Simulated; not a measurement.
# The cost of calculations on C5H6BClO

C5H6BClO (SMILES COC1=CBC(Cl)=C1) has 14 atoms, and is taken here as neutral and with spin multiplicity 1. A run at the r²SCAN-D4/def2-SVP level (146 basis functions) took 3.6 s, on 2 threads of an Arm Neoverse V2. Every run below took under ten seconds.

Neighbour distances include: C–Cl 1.71 Å, C–O 1.33 to 1.41 Å, C–C 1.33 to 1.49 Å, B–C 1.52 to 1.61 Å. Single points, run with an electronic-structure code. Each one ran with 2 threads of an Arm Neoverse V2.
- r²SCAN-D4 (def2-SVP, 146 functions; no search from other starts): 3.6 s; energy −753.79497 hartree, HOMO–LUMO gap 1.94 eV
- HF (STO-3G, 50 functions): 0.30 s; energy −743.25356 hartree

No cost ratio is given, since the runs differ in settings.

The r²SCAN-D4/def2-SVP run was launched with `dft run input.yaml --threads 2 --pin off --max-ram 5220MiB --events-out events.jsonl --progress --plain --runs-dir runs`.

Each time is the wall time of a single run on a shared host, where other jobs can slow it. The times of the program are those of a development build of December 2026. Unless noted, its times include a search for a lower state from other starts. The results hold for the settings shown, and need not be converged.
